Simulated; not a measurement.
The cost of calculations on CLiS

CLiS (SMILES [Li-]1[C]=[S+]1) has 3 atoms, and is taken here as neutral and with spin multiplicity 2. A run at the CCSD(T)/def2-TZVPP level (92 basis functions) needed 7.8 s, on 1 thread of an Intel Xeon Platinum 8375C (Ice Lake). Every run below took under ten seconds.

Neighbour distances: C–S 1.62 Å, Li–S 2.27 Å, Li–C 1.97 Å. Single points, run with an electronic-structure code. Settings: unrestricted. Each one ran with 1 thread of an Intel Xeon Platinum 8375C (Ice Lake).

Method   Basis                       Energy (hartree)  Correlation energy (hartree)  Dipole (D)  Wall time  Notes
PBE0     def2-TZVPD (100 functions)  −443.56420        –                             5.61        5.7 s      also forces
CCSD(T)  def2-TZVPP (92 functions)   −443.19666        −0.38052                      –           7.8 s      6 frozen orbitals

No ratio is drawn from the two times, since the runs differ in settings.

The CCSD(T)/def2-TZVPP run was launched with:
    dft run input.yaml --threads 1 --pin off --max-ram 2610MiB --events-out events.jsonl --progress --plain --runs-dir runs

Times are wall-clock times, each measured once on a shared host, where other jobs can slow it. The times of the program are those of a development build of December 2026. Unless noted, its times include a search for a lower state from other starts. The results hold for the settings shown, and need not be converged.
